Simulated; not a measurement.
# CH6OSi2: results and run times by method

CH6OSi2 has 10 atoms, and is taken here with a charge of +1 and with spin multiplicity 2. A run at the B97M-V/aug-cc-pVTZ level (330 basis functions) needed 55 s, on 2 threads of an Arm Neoverse V2. Every run below took under a minute.

Neighbour distances include: Si–Si 2.34 Å, Si–C 1.93 Å, C–O 1.20 Å, Si–H 1.48 to 1.49 Å. Single point, run with an electronic-structure code. Settings: aug-cc-pVTZ (330 functions); unrestricted. B97M-V took 55 s on 2 threads of an Arm Neoverse V2. Result: energy −695.44628 hartree.

Another geometry was used too. Neighbour distances include: Si–Si 2.46 Å, Si–C 2.07 Å, C–O 1.14 Å, Si–H 1.41 to 1.53 Å. The geometry need not be a minimum. Single point with forces, computed with an electronic-structure code. Settings: 6-31++G** (116 functions); unrestricted. BLYP-D4 took 4.9 s on 2 threads of an Arm Neoverse V2. Result: energy −695.45298 hartree.

The B97M-V/aug-cc-pVTZ run was launched with `dft run in.yaml --threads 2 --pin off --events-out ev --progress --plain --max-ram 4352MiB`.

Times are wall-clock times, each measured once on a shared host, where other jobs can slow it. The program was a development build of December 2026, and later builds may differ in speed. Unless noted, its times include a search for a lower state from other starts. The results hold for the settings shown, and need not be converged.
